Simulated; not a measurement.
# What PBE and r²SCAN cost for Bi6O

The system is a crystal of composition Bi6O. A run at the r²SCAN level (7 atoms, 6×6×6 k mesh) needed 5.2 min, on 1 thread of an Intel Xeon Platinum 8488C (Sapphire Rapids). Every run below took under ten minutes.

Cell: 7 atoms, space group R3, edges of 6.999 Å, angles of 54.4°, 30.10 Å³ per atom. Single points with forces, stress, bands on a path, DOS, Bader charges, populations and fields on a grid, run with an electronic-structure code. Settings: a 6×6×6 k mesh; no spin polarisation. Each one ran with 1 thread of an Intel Xeon Platinum 8488C (Sapphire Rapids).

| Method | Basis | Gap (eV) | Pressure (GPa) | Largest force (eV/Å) | Wall time |
| --- | --- | --- | --- | --- | --- |
| PBE | PAW, 420 eV | none | 0.0 | 0.003 | 3.6 min |
| r²SCAN | PAW, 500 eV | none | −1.2 | 0.201 | 5.2 min |

No ratio is drawn from the two times, since the runs differ in settings.

The r²SCAN run was launched with `dft run input.yaml --threads 1 --pin off --max-ram 2560MiB --backend cpu --events-out ev --progress --plain --runs-dir out`.

Times are wall-clock times, each measured once on a shared host, where other jobs can slow it. The times of the program are those of a development build of December 2026. Results belong to these settings; their convergence is not shown here.
